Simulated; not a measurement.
# How long does r²SCAN take for SnNH2O?

SnNH2O (SMILES [NH]1[O][SnH]1) has 5 atoms, and is taken here as neutral and with spin multiplicity 2. A run at the r²SCAN-D4/def2-SVP level (64 basis functions) finished in 1.4 s, on 1 thread of an AMD EPYC 9R45 (Zen 5). Every run below took under ten seconds.

Neighbour distances include: Sn–O 2.26 Å, Sn–N 2.17 Å, N–O 1.33 Å, Sn–H 1.87 Å. Single points, computed with an electronic-structure code. Settings: unrestricted. Each one ran with 1 thread of an AMD EPYC 9R45 (Zen 5).

| Method | Basis | Energy (hartree) | Wall time | Notes |
| --- | --- | --- | --- | --- |
| r²SCAN-D4 | def2-SVP (64 functions) | −345.29732 | 1.4 s | no search from other starts; core potential |
| HF | STO-3G (39 functions) | −6091.95022 | 0.64 s |  |

No ratio is drawn from the two times, since the runs differ in settings.

The r²SCAN-D4/def2-SVP run was launched with `dft run input.yaml --threads 1 --pin off --max-ram 2610MiB --events-out events.jsonl --progress --plain --runs-dir runs`.

Each time is the wall time of a single run on a host shared with other jobs, which makes it rough. The times of the program are those of a development build of December 2026. Unless noted, its times include a search for a lower state from other starts. The results hold for the settings shown, and need not be converged.
